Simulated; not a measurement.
# CHGaN: results and run times by method

CHGaN has 4 atoms, and is taken here as neutral and with spin multiplicity 6, which need not be its ground state. A run at the CCSDT(Q)/cc-pVTZ level (117 basis functions) finished in 2.1 min, on one NVIDIA H100 GPU and 2 threads of an AMD EPYC 7R13 (Zen 3). Every run below took under five minutes.

Neighbour distances: Ga–N 2.36 Å, Ga–C 1.94 Å, C–N 1.25 Å, C–H 1.10 Å. Single points, computed with an electronic-structure code.

| Method | Basis | Energy (hartree) | Correlation energy (hartree) | Wall time | Hardware | Notes |
| --- | --- | --- | --- | --- | --- | --- |
| LDA | cc-pVTZ (117 functions) | −2014.14180 | – | 11 s | 1 × NVIDIA H100 + 2 threads, AMD EPYC 7R13 (Zen 3) | unrestricted |
| PBE | cc-pVTZ (117 functions) | −2017.58729 | – | 16 s | 1 × NVIDIA H100 + 2 threads, AMD EPYC 7R13 (Zen 3) | unrestricted |
| r²SCAN | cc-pVTZ (117 functions) | −2017.94395 | – | 11 s | 1 × NVIDIA H100 + 2 threads, AMD EPYC 7R13 (Zen 3) | unrestricted |
| HF | cc-pVTZ (117 functions) | −2015.94020 | – | 9.5 s | 1 thread, AMD EPYC 7R13 (Zen 3) | unrestricted |
| B3LYP | cc-pVTZ (117 functions) | −2018.04413 | – | 8.0 s | 1 × NVIDIA H100 + 2 threads, AMD EPYC 7R13 (Zen 3) | unrestricted |
| PBE0 | cc-pVTZ (117 functions) | −2017.64062 | – | 6.5 s | 1 × NVIDIA H100 + 2 threads, AMD EPYC 7R13 (Zen 3) | unrestricted |
| ωB97M-V | cc-pVTZ (117 functions) | −2017.85579 | – | 21 s | 1 × NVIDIA H100 + 2 threads, AMD EPYC 7R13 (Zen 3) | unrestricted |
| B2PLYP | cc-pVTZ (117 functions) | −2017.50541 | – | 7.5 s | 1 × NVIDIA H100 + 2 threads, AMD EPYC 7R13 (Zen 3) | 16 frozen orbitals; unrestricted |
| RPA@PBE | cc-pVTZ (117 functions) | −2016.45057 | −0.55455 | 8.5 s | 1 × NVIDIA H100 + 2 threads, AMD EPYC 7R13 (Zen 3) | 16 frozen orbitals; unrestricted |
| SC-NEVPT2(13,11) | cc-pVDZ (60 functions) | −2016.05967 | – | 15 s | 1 thread, Arm Neoverse V1 | frozen core; restricted open-shell |
| CCSD(T) | cc-pVTZ (117 functions) | −2016.27515 | −0.33492 | 18 s | 1 × NVIDIA H100 + 2 threads, AMD EPYC 7R13 (Zen 3) | 16 frozen orbitals; unrestricted |
| CCSDT(Q) | cc-pVTZ (117 functions) | −2016.27718 | −0.33695 | 2.1 min | 1 × NVIDIA H100 + 2 threads, AMD EPYC 7R13 (Zen 3) | 16 frozen orbitals; unrestricted |

No ratio to PBE/cc-pVTZ is drawn for the higher levels, because of different hardware or settings or searches for a lower state. CCSDT(Q)/cc-pVTZ lies 2.03 millihartree below CCSD(T)/cc-pVTZ.

The CCSDT(Q)/cc-pVTZ run was launched with `dft run in.yaml --threads 2 --pin off --events-out ev --progress --plain --max-ram 24576MiB --backend cuda --devices 0, --max-vram 18GiB`.

Times are wall-clock times, each measured once on a host shared with other jobs, which makes it rough. Other jobs may have used the GPU too. The times of the program are those of a development build of December 2026. Unless noted, its times include a search for a lower state from other starts. The results hold for the settings shown, and need not be converged.
